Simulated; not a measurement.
# What MP2 and CCSD(T) cost for SnGeNH5F

SnGeNH5F has 9 atoms, and is taken here with a charge of +1 and with spin multiplicity 1. A run at the CCSD(T)/def2-SVP level (111 basis functions) finished in 14 s, on 2 threads of an Intel Xeon Platinum 8375C (Ice Lake). Every run below took under a minute.

Neighbour distances include: Sn–Ge 3.17 Å, Sn–F 2.27 Å, Ge–F 1.92 Å, Ge–N 2.15 Å. Single points, run with an electronic-structure code. Settings: core potential. Each run used 2 threads of an Intel Xeon Platinum 8375C (Ice Lake).
- MP2 (def2-TZVPP, 230 functions; 15 frozen orbitals): 6.9 s; energy −2446.44164 hartree, correlation energy −1.02996 hartree
- CCSD(T) (def2-SVP, 111 functions; 15 frozen orbitals): 14 s; energy −2445.68403 hartree, correlation energy −0.73773 hartree

No cost ratio is given, since the runs differ in settings.

The CCSD(T)/def2-SVP run was launched with `dft run input.yaml --threads 2 --pin off --max-ram 4350MiB --events-out events.jsonl --progress --plain --runs-dir runs`.

Times are wall-clock times, each measured once on a shared host, where other jobs can slow it. The program was a development build of December 2026, and later builds may differ in speed. Unless noted, its times include a search for a lower state from other starts. Results belong to these settings; their convergence is not shown here.
